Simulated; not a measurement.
# The cost of calculations on C5H5F3S

C5H5F3S (SMILES FC1CC(F)(F)CC1=S) has 14 atoms, and is taken here as neutral and with spin multiplicity 1. A run at the CCSD(T)/def2-SVP level (155 basis functions) took 74 s, on 4 threads of an Arm Neoverse V1.

Neighbour distances: C–S 1.61 Å, C–F 1.35 to 1.36 Å, C–C 1.51 to 1.52 Å, C–H 1.10 to 1.11 Å. Single points, run with an electronic-structure code. Hardware for each run: 4 threads of an Arm Neoverse V1.
- MP2 (def2-TZVPP, 360 functions; 13 frozen orbitals): 16 s; energy −890.01160 hartree, correlation energy −1.71749 hartree
- CCSD(T) (def2-SVP, 155 functions; 13 frozen orbitals): 74 s; energy −889.00567 hartree, correlation energy −1.43756 hartree

No ratio is drawn from the two times, since the runs differ in settings.

Another geometry was used too. Neighbour distances: C–S 1.61 Å, C–F 1.36 to 1.38 Å, C–C 1.49 to 1.54 Å, C–H 1.09 Å. Single point, computed with an electronic-structure code. Settings: def2-SVP (155 functions); no search from other starts. r²SCAN-D4 took 2.4 s on 4 threads of an Arm Neoverse V1. Result: energy −890.48134 hartree.

The CCSD(T)/def2-SVP run was launched with `dft run input.yaml --threads 4 --pin off --max-ram 7830MiB --events-out events.jsonl --progress --plain --runs-dir runs`.

Each time is the wall time of a single run on a host shared with other jobs, which makes it rough. The times of the program are those of a development build of December 2026. Unless noted, its times include a search for a lower state from other starts. The results hold for the settings shown, and need not be converged.
